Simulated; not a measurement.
# What PBE and r²SCAN cost for GdLaAl4

The system is a crystal of composition GdLaAl4. A relaxation of cell and atoms at the r²SCAN level (6 atoms, 8×8×8 k mesh) finished in 25 s, on 8 threads of an Intel Xeon 6975P-C (Granite Rapids). Every run below took under a minute.

Starting cell: 6 atoms, space group F-43m, edges of 5.689 Å, angles of 60°, 21.70 Å³ per atom. Relaxations of cell and atoms, run with an electronic-structure code. Further output: populations. Settings: an 8×8×8 k mesh; spin-polarised.

| Method | Basis | Relaxed volume (Å³/atom) | Gap (eV) | Net moment (μB) | Wall time | Hardware | Notes |
| --- | --- | --- | --- | --- | --- | --- | --- |
| PBE | PAW, 420 eV | 21.65 | none | 7.58 | 18 s | 8 threads, Arm Neoverse V1 | also fields on a grid |
| PBEsol | PAW, 420 eV | 20.97 | none | 7.53 | 21 s | 8 threads, Arm Neoverse V1 |  |
| r²SCAN | PAW, 500 eV | 21.49 | none | 7.81 | 25 s | 8 threads, Intel Xeon 6975P-C (Granite Rapids) |  |

No ratio to PBE is drawn for r²SCAN, since the runs differ in hardware and settings.

The r²SCAN run was launched with `dft run input.yaml --threads 8 --pin off --max-ram 14336MiB --backend cpu --events-out ev --progress --plain --runs-dir out`.

Each time is the wall time of a single run on a host shared with other jobs, which makes it rough. The program was a development build of December 2026, and later builds may differ in speed. Some runs may not have reached the lowest state. The results hold for the settings shown, and need not be converged.
